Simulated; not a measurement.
# Timings for Si12AsO22: r²SCAN and HSE06

The system is a supercell of composition Si12AsO22. A run at the HSE06 level (35 atoms, 1×1×1 shifted k mesh) took 10 s, on one NVIDIA H100 GPU and 4 threads of an AMD EPYC 7R13 (Zen 3). Every run below took under a minute.

Cell: 35 atoms, edges of 9.902, 9.902 and 5.443 Å, angles of 90°, 90° and 120°, 13.20 Å³ per atom. Single points with forces, populations and analysis of states, run with an electronic-structure code. Settings: a 1×1×1 shifted k mesh; spin-polarised; symmetry off.

| Method | Basis | Gap (eV) | Largest force (eV/Å) | Net moment (μB) | Wall time | Hardware |
| --- | --- | --- | --- | --- | --- | --- |
| r²SCAN | PAW, 500 eV | 1.70 | 0.311 | 1.00 | 33 s | 4 threads, AMD EPYC 7R13 (Zen 3) |
| HSE06 | PAW, 420 eV | 2.45 | 0.407 | 1.00 | 10 s | 1 × NVIDIA H100 + 4 threads, AMD EPYC 7R13 (Zen 3) |

No ratio is drawn from the two times, since the runs differ in hardware and settings.

The HSE06 run was launched with `dft run in.yaml --threads 4 --pin off --max-ram 42750MiB --runs-dir r --events-out ev --progress --plain --backend cuda --devices 0, --max-vram 37GiB`.

Times are wall-clock times, each measured once on a host shared with other jobs, which makes it rough. Other jobs may have used the GPU too. The times of the program are those of a development build of December 2026. With spin, its times can include a search for a lower state. Gaps lie between the cell's highest filled and lowest empty level on the k mesh. The 1×1×1 mesh is coarse, and a denser one would cost more. Results belong to these settings; their convergence is not shown here.
